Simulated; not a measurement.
# What HF and r²SCAN cost for AlSiH2TeF

AlSiH2TeF (SMILES [F][AlH][Te]#[SiH]) has 6 atoms, and is taken here as neutral and with spin multiplicity 1. A run at the r²SCAN-D4/def2-SVP level (86 basis functions) finished in 3.9 s, on 1 thread of an Intel Xeon at 2.5 GHz (Skylake/Cascade Lake).

Neighbour distances include: Si–Te 2.54 Å, Al–Te 2.51 Å, Al–F 1.66 Å, Si–H 1.50 Å. Single points, run with an electronic-structure code. Each run used 1 thread of an Intel Xeon at 2.5 GHz (Skylake/Cascade Lake).
- r²SCAN-D4 (def2-SVP, 86 functions; no search from other starts; core potential): 3.9 s; energy −900.81800 hartree
- HF (STO-3G, 52 functions): 1.7 s; energy −7171.01201 hartree

No cost ratio is given, since the runs differ in settings.

The r²SCAN-D4/def2-SVP run was launched with `dft run input.yaml --threads 1 --pin off --max-ram 2610MiB --events-out events.jsonl --progress --plain --runs-dir runs`.

Times are wall-clock times, each measured once on a host shared with other jobs, which makes it rough. The times of the program are those of a development build of December 2026. Unless noted, its times include a search for a lower state from other starts. The results hold for the settings shown, and need not be converged.
